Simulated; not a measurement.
# How long does r²SCAN take for Hf4F3?

The system is a crystal of composition Hf4F3. A run at the r²SCAN level (7 atoms, 6×6×6 k mesh) finished in 12 s, on 1 thread of an AMD EPYC 9R45 (Zen 5).

Cell: 7 atoms, space group P-43m, edges of 4.992 Å, angles of 90°, 17.78 Å³ per atom. Single points with forces and stress, computed with an electronic-structure code. Settings: a 6×6×6 k mesh; no spin polarisation. Each run used 1 thread of an AMD EPYC 9R45 (Zen 5).

| Method | Basis | Gap (eV) | Pressure (GPa) | Wall time | Notes |
| --- | --- | --- | --- | --- | --- |
| PBE | PAW, 420 eV | none | 0.0 | 65 s | also bands on a path, DOS, Bader charges, populations and fields on a grid |
| r²SCAN | PAW, 500 eV | none | −3.1 | 12 s |  |

No ratio is drawn from the two times, since the runs differ in settings.

The r²SCAN run was launched with `dft run input.yaml --threads 1 --pin off --max-ram 2560MiB --backend cpu --events-out ev --progress --plain --runs-dir out`.

Times are wall-clock times, each measured once on a shared host, where other jobs can slow it. The times of the program are those of a development build of December 2026. Results belong to these settings; their convergence is not shown here.
